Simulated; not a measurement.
# Timings for Mg2TeSe: PBE, HSE06 and more

The system is a crystal of composition Mg2TeSe. A run at the HSE06 level (4 atoms, 4×4×4 k mesh) needed 78 s, on 4 threads of an Arm Neoverse N1. Every run below took under five minutes.

Cell: 4 atoms, space group Cmmm, edges of 4.059, 4.059 and 5.716 Å, angles of 90°, 90° and 91.9°, 23.54 Å³ per atom. Single points with forces, stress and bands on a path, computed with an electronic-structure code. Settings: no spin polarisation. Each run used 4 threads of an Arm Neoverse N1.
- PBE (plane waves to 420 eV with PAW; 6×6×4 mesh): 3.9 s; gap 0.65 eV, pressure 1.0 GPa
- r²SCAN (plane waves to 500 eV with PAW; 6×6×4 mesh): 8.6 s; gap 1.22 eV, pressure 0.1 GPa
- HSE06 (plane waves to 420 eV with PAW; 4×4×4 mesh): 78 s; gap 1.34 eV, pressure −0.2 GPa

No ratio to PBE is drawn for r²SCAN or HSE06, since the runs differ in settings.

The HSE06 run was launched with `dft run input.yaml --threads 4 --pin off --max-ram 3686MiB --backend cpu --events-out ev --progress --plain --runs-dir out`.

Each time is the wall time of a single run on a host shared with other jobs, which makes it rough. The program was a development build of December 2026, and later builds may differ in speed. Gaps are read on the k mesh, which can miss the band edges. The results hold for the settings shown, and need not be converged.
